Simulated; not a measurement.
# CsTlO: results and run times by method

The system is a crystal of composition CsTlO. A relaxation of cell and atoms at the r²SCAN+rVV10 level (6 atoms, 8×8×8 k mesh) took 2.6 min, on 2 threads of an Arm Neoverse V2. Every run below took under five minutes.

Starting cell: 6 atoms, space group R-3m, edges of 12.924 Å, angles of 17.1°, 27.13 Å³ per atom. Relaxation of cell and atoms, run with an electronic-structure code. Settings: plane waves to 500 eV with PAW; an 8×8×8 k mesh; no spin polarisation. r²SCAN+rVV10 took 2.6 min on 2 threads of an Arm Neoverse V2. Result: relaxed volume 26.64 Å³/atom, gap 1.25 eV.

Starting cell: 6 atoms, space group R-3m, edges of 8.656 Å, angles of 33.1°, 28.66 Å³ per atom. Relaxation of cell and atoms, computed with an electronic-structure code. Settings: plane waves to 420 eV with PAW; a 6×6×6 k mesh; no spin polarisation. PBEsol took 2.5 min on 2 threads of an Arm Neoverse V2. Result: relaxed volume 27.13 Å³/atom, gap 0.67 eV.

The r²SCAN+rVV10 run was launched with `dft run input.yaml --threads 2 --pin off --max-ram 2211MiB --backend cpu --events-out ev --progress --plain --runs-dir out`.

Times are wall-clock times, each measured once on a shared host, where other jobs can slow it. The program was a development build of December 2026, and later builds may differ in speed. Gaps are read on the k mesh, which can miss the band edges. Results belong to these settings; their convergence is not shown here.
